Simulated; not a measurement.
# How long does CCSD(T) take for C2H4AlF?

C2H4AlF has 8 atoms, and is taken here as neutral and with spin multiplicity 1. A run at the CCSD(T)/def2-TZVPP level (191 basis functions) finished in 61 s, on 2 threads of an Arm Neoverse V1. Every run below took under five minutes.

Neighbour distances: Al–F 1.66 Å, C–C 1.20 Å, Al–H 1.58 Å, C–H 1.07 Å. No bond of normal length joins AlH2F and C2H2, which come within 2.47 Å. Single points, run with an electronic-structure code. Settings: def2-TZVPP (191 functions). Each run used 2 threads of an Arm Neoverse V1.
- PBE-D4: 2.2 s; energy −420.61607 hartree
- r²SCAN-D4: 4.9 s; energy −420.83978 hartree
- B3LYP-D4: 3.4 s; energy −420.99719 hartree
- PBE0-D4: 3.1 s; energy −420.64596 hartree, HOMO–LUMO gap 7.25 eV
- ωB97M-V: 11 s; energy −420.87918 hartree
- CCSD(T) (8 frozen orbitals): 61 s; energy −420.20221 hartree, correlation energy −0.70471 hartree

At the same numerical settings on the same kind of machine, r²SCAN-D4 took about 2.2 times as long as PBE-D4, ωB97M-V about 4.8 times and CCSD(T) about 28 times.

The CCSD(T) run was launched with `dft run in.yaml --threads 2 --pin off --events-out ev --progress --plain --max-ram 4352MiB`.

Each time is the wall time of a single run on a shared host, where other jobs can slow it. The times of the program are those of a development build of December 2026. Unless noted, its times include a search for a lower state from other starts. The results hold for the settings shown, and need not be converged.
